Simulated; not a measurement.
# C2H10AlN at 3 levels of theory: results, times and hardware

C2H10AlN has 14 atoms, and is taken here as neutral and with spin multiplicity 3, which need not be its ground state. A run at the PBE0-D4/def2-TZVP level (190 basis functions) took 9.0 s, on 4 threads of an Arm Neoverse V2. Every run below took under ten seconds.

Neighbour distances include: Al–N 2.06 Å, C–N 1.47 Å, Al–H 1.61 Å, N–H 1.02 Å. Single points, run with an electronic-structure code. Settings: def2-TZVP (190 functions); unrestricted; no search from other starts. Hardware for each run: 4 threads of an Arm Neoverse V2.

| Method | Energy (hartree) | Wall time | Notes |
| --- | --- | --- | --- |
| PBE-D4 | −378.92732 | 3.3 s | started from an earlier run |
| r²SCAN-D4 | −379.13192 | 7.0 s | started from an earlier run |
| PBE0-D4 | −378.95999 | 9.0 s |  |

No ratio to PBE-D4 is drawn for r²SCAN-D4 or PBE0-D4, because of different settings or a start from an earlier run.

The PBE0-D4 run was launched with `dft run in.yaml --threads 4 --pin off --events-out ev --progress --plain --max-ram 3916MiB`.

Times are wall-clock times, each measured once on a shared host, where other jobs can slow it. The program was a development build of December 2026, and later builds may differ in speed. The results hold for the settings shown, and need not be converged.
